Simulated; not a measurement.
The cost of calculations on C2H4B

C2H4B (SMILES [BH2-]1C=C1) has 7 atoms, and is taken here with a charge of −1 and with spin multiplicity 1. A run at the r²SCAN-D4/def2-SVPD level (92 basis functions) needed 0.74 s, on 1 thread of an Intel Xeon 6975P-C (Granite Rapids). Every run below took under ten seconds.

Neighbour distances: C–C 1.31 Å, B–C 1.58 Å, C–H 1.10 Å, B–H 1.24 Å. Single points, run with an electronic-structure code. Each run used 1 thread of an Intel Xeon 6975P-C (Granite Rapids).

Method     Basis                     Energy (hartree)  Wall time  Notes
r²SCAN-D4  def2-SVPD (92 functions)  −103.25837        0.74 s     no search from other starts
HF         STO-3G (19 functions)     −101.26451        0.06 s

No ratio is drawn from the two times, since the runs differ in settings.

The r²SCAN-D4/def2-SVPD run was launched with:
    dft run input.yaml --threads 1 --pin off --max-ram 2610MiB --events-out events.jsonl --progress --plain --runs-dir runs

Times are wall-clock times, each measured once on a host shared with other jobs, which makes it rough. The program was a development build of December 2026, and later builds may differ in speed. Unless noted, its times include a search for a lower state from other starts. The results hold for the settings shown, and need not be converged.
